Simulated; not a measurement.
# The cost of calculations on C3H7GaS

C3H7GaS (SMILES CC=[CH][GaH][SH]) has 12 atoms, and is taken here as neutral and with spin multiplicity 1. A run at the CCSD(T)/def2-TZVPP level (281 basis functions) took 6.8 min, on 4 threads of an Intel Xeon at 2.5 GHz.

Neighbour distances include: Ga–S 2.21 Å, Ga–C 1.95 Å, C–C 1.33 to 1.49 Å, Ga–H 1.56 Å. Single points, run with an electronic-structure code. Each run used 4 threads of an Intel Xeon at 2.5 GHz.

| Method | Basis | Energy (hartree) | Correlation energy (hartree) | HOMO–LUMO gap (eV) | Dipole (D) | Wall time | Notes |
| --- | --- | --- | --- | --- | --- | --- | --- |
| PBE-D4 | def2-TZVPP (281 functions) | −2441.02435 | – | 4.03 | 2.23 | 6.5 s | also forces |
| r²SCAN-D4 | def2-TZVPP (281 functions) | −2441.53628 | – | 4.47 | 2.34 | 10 s | also forces |
| B3LYP-D4 | def2-TZVPP (281 functions) | −2441.73855 | – | 5.50 | 2.26 | 14 s | also forces |
| PBE0-D4 | def2-TZVPP (281 functions) | −2441.11392 | – | 5.97 | – | 9.0 s |  |
| ωB97X-V | def2-TZVPP (281 functions) | −2441.37328 | – | 10.21 | – | 18 s |  |
| B2PLYP | def2-TZVPP (281 functions) | −2441.04028 | – | – | – | 16 s | 17 frozen orbitals |
| MP2 | def2-QZVPP (540 functions) | −2439.78673 | −1.20023 | – | – | 67 s | 17 frozen orbitals |
| CCSD(T) | def2-TZVPP (281 functions) | −2439.52301 | −0.99307 | – | – | 6.8 min | 17 frozen orbitals |

At the same numerical settings on the same kind of machine, r²SCAN-D4/def2-TZVPP took about 1.5 times as long as PBE-D4/def2-TZVPP, and B3LYP-D4/def2-TZVPP about 2.2 times. No ratio to PBE-D4/def2-TZVPP is drawn for the other higher levels, since the runs differ in settings.

The CCSD(T)/def2-TZVPP run was launched with `dft run in.yaml --threads 4 --pin off --events-out ev --progress --plain --max-ram 10444MiB`.

Times are wall-clock times, each measured once on a shared host, where other jobs can slow it. The program was a development build of December 2026, and later builds may differ in speed. Unless noted, its times include a search for a lower state from other starts. Results belong to these settings; their convergence is not shown here.
